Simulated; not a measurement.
# C11H8O2: results and run times by method

C11H8O2 (SMILES O=C(O)c1cccc2ccccc12) has 21 atoms, and is taken here as neutral and with spin multiplicity 1. A run at the CCSD(T)/def2-TZVPP level (515 basis functions) needed 1.7 min, on one NVIDIA H100 GPU and 5 threads of an AMD EPYC 7R13 (Zen 3). Every run below took under five minutes.

Neighbour distances: C–O 1.20 to 1.35 Å, C–C 1.36 to 1.49 Å, O–H 0.97 Å, C–H 1.08 to 1.09 Å. Single points, run with an electronic-structure code. Hardware for each run: one NVIDIA H100 GPU and 5 threads of an AMD EPYC 7R13 (Zen 3).

| Method | Basis | Energy (hartree) | Correlation energy (hartree) | HOMO–LUMO gap (eV) | Dipole (D) | Wall time | Notes |
| --- | --- | --- | --- | --- | --- | --- | --- |
| BLYP-D4 | def2-TZVPP (515 functions) | −574.54893 | – | 3.08 | – | 18 s |  |
| revPBE-D4 | def2-TZVPP (515 functions) | −574.60381 | – | 3.12 | – | 16 s |  |
| B97M-V | def2-TZVPP (515 functions) | −574.67672 | – | 3.39 | – | 19 s |  |
| r²SCAN-D4 | def2-TZVPP (515 functions) | −574.38071 | – | 3.34 | 2.09 | 18 s | also forces |
| HSE06-D4 | def2-TZVPP (515 functions) | −574.01244 | – | 4.02 | – | 19 s |  |
| PBE0-D4 | def2-TZVPP (515 functions) | −574.04374 | – | 4.76 | – | 16 s |  |
| ωB97X-V | def2-TZVPP (515 functions) | −574.51194 | – | 8.70 | – | 14 s |  |
| PBE-QIDH | def2-TZVPP (515 functions) | −573.92585 | – | – | – | 16 s | 13 frozen orbitals |
| MP2 | def2-QZVPP (981 functions) | −573.52230 | −2.31826 | – | – | 22 s | 13 frozen orbitals |
| RPA@PBE | def2-TZVPP (515 functions) | −574.41637 | −3.35899 | – | – | 13 s | 13 frozen orbitals |
| CCSD(T) | def2-TZVPP (515 functions) | −573.48877 | −2.30808 | – | – | 1.7 min | 13 frozen orbitals |

No ratio to BLYP-D4/def2-TZVPP is drawn for the higher levels, because of different settings or a GPU on a shared host. A busy host probably lengthened the runs of BLYP-D4/def2-TZVPP and revPBE-D4/def2-TZVPP.

The CCSD(T)/def2-TZVPP run was launched with `dft run in.yaml --threads 5 --pin off --events-out ev --progress --plain --max-ram 66560MiB --backend cuda --devices 0, --max-vram 37GiB`.

Each time is the wall time of a single run on a host shared with other jobs, which makes it rough. Other jobs may have used the GPU too. The times of the program are those of a development build of December 2026. Unless noted, its times include a search for a lower state from other starts. Results belong to these settings; their convergence is not shown here.
